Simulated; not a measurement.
# The cost of calculations on Hg15CdS16

The system is a periodic cell of composition Hg15CdS16. A run at the HSE06 level (64 atoms, 1×1×1 k mesh) needed 46 s, on one NVIDIA GB300 GPU and 8 threads of an Arm Neoverse V2. Every run below took under a minute.

Cell: 64 atoms, edges of 11.746 Å, angles of 90°, 25.32 Å³ per atom. Single points with forces, populations and analysis of states, run with an electronic-structure code. Settings: a 1×1×1 k mesh; no spin polarisation. Hardware for each run: one NVIDIA GB300 GPU and 8 threads of an Arm Neoverse V2.

| Method | Basis | Gap (eV) | Largest force (eV/Å) | Wall time |
| --- | --- | --- | --- | --- |
| r²SCAN | PAW, 500 eV | 0.02 | 0.047 | 6.9 s |
| HSE06 | PAW, 420 eV | 0.55 | 0.095 | 46 s |

No cost ratio is given, since the runs differ in settings.

The HSE06 run was launched with `dft run in.yaml --threads 8 --pin off --max-ram 118750MiB --runs-dir r --events-out ev --progress --plain --backend cuda --devices 0,`.

Times are wall-clock times, each measured once on a host shared with other jobs, which makes it rough. Other jobs may have used the GPU too. The program was a development build of December 2026, and later builds may differ in speed. Gaps are read on the k mesh, which can miss the band edges. The results hold for the settings shown, and need not be converged.
